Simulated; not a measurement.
Timings for Hf5TiAl10: PBEsol and r²SCAN

The system is a crystal of composition Hf5TiAl10. A relaxation of cell and atoms at the r²SCAN level (16 atoms, 6×6×4 k mesh) needed 2.7 min, on 2 threads of a virtual AMD Turin (Zen 5). Every run below took under five minutes.

Starting cell: 16 atoms, space group P4/mmm, edges of 5.717, 5.717 and 8.546 Å, angles of 90°, 17.45 Å³ per atom. Relaxation of cell and atoms, computed with an electronic-structure code. Settings: plane waves to 500 eV with PAW; a 6×6×4 k mesh; no spin polarisation. r²SCAN took 2.7 min on 2 threads of a virtual AMD Turin (Zen 5). Result: relaxed volume 17.51 Å³/atom, no gap.

Starting cell: 16 atoms, space group P4/mmm, edges of 5.693, 5.693 and 8.518 Å, angles of 90°, 17.25 Å³ per atom. Relaxation of cell and atoms, run with an electronic-structure code. Settings: plane waves to 420 eV with PAW; a 6×6×4 k mesh; no spin polarisation. PBEsol took 1.9 min on 2 threads of an Intel Xeon Platinum 8259CL (Cascade Lake). Result: relaxed volume 17.31 Å³/atom, no gap.

The r²SCAN run was launched with:
    dft run input.yaml --threads 2 --pin off --max-ram 5120MiB --backend cpu --events-out ev --progress --plain --runs-dir out

Times are wall-clock times, each measured once on a host shared with other jobs, which makes it rough. The program was a development build of December 2026, and later builds may differ in speed. Results belong to these settings; their convergence is not shown here.
